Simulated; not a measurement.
# How long does CCSD(T) take for CdBr2?

CdBr2 has 3 atoms, and is taken here with a charge of −1 and with spin multiplicity 2. A run at the CCSD(T)/def2-SVPD level (116 basis functions) finished in 25 s, on 4 threads of an Arm Neoverse V2, building on an earlier run. Every run below took under a minute.

Neighbour distances: Cd–Br 2.65 Å. Single points, computed with an electronic-structure code. Settings: unrestricted; no search from other starts. Hardware for each run: 4 threads of an Arm Neoverse V2.

| Method | Basis | Energy (hartree) | Correlation energy (hartree) | Wall time | Notes |
| --- | --- | --- | --- | --- | --- |
| LDA | def2-TZVPD (154 functions) | −5308.84094 | – | 1.6 s | core potential; started from an earlier run |
| PBE-D4 | def2-TZVPD (154 functions) | −5315.48199 | – | 3.1 s | core potential; started from an earlier run; also forces |
| r²SCAN-D4 | def2-TZVPD (154 functions) | −5316.28150 | – | 7.5 s | core potential; started from an earlier run |
| HF | STO-3G (63 functions) | −10500.93658 | – | 0.60 s |  |
| BHLYP-D4 | def2-TZVPD (154 functions) | −5316.15195 | – | 5.5 s | core potential; started from an earlier run |
| PBE0-D4 | def2-TZVPD (154 functions) | −5315.65155 | – | 4.7 s | core potential; started from an earlier run |
| r²SCANh-D4 | def2-TZVPD (154 functions) | −5316.26618 | – | 8.5 s | core potential; started from an earlier run |
| B2PLYP | def2-TZVPD (154 functions) | −5315.33996 | – | 7.0 s | 18 frozen orbitals; core potential; started from an earlier run |
| MP2 | def2-TZVPD (154 functions) | −5312.92133 | −1.04617 | 3.3 s | 18 frozen orbitals; core potential; started from an earlier run |
| RPA@PBE | def2-TZVPD (154 functions) | −5313.28382 | −1.46752 | 4.8 s | 18 frozen orbitals; core potential; started from an earlier run |
| CCSD(T) | def2-SVPD (116 functions) | −5312.07161 | −0.85543 | 25 s | 18 frozen orbitals; core potential; started from an earlier run |

No ratio to PBE-D4/def2-TZVPD is drawn for the higher levels, since the runs differ in settings. The highest filled level lies above zero in at least one run, where the extra charge is then held only by the finite basis.

The CCSD(T)/def2-SVPD run was launched with `dft run in.yaml --threads 4 --pin off --events-out ev --progress --plain --max-ram 3916MiB`.

Times are wall-clock times, each measured once on a host shared with other jobs, which makes it rough. The program was a development build of December 2026, and later builds may differ in speed. The results hold for the settings shown, and need not be converged.
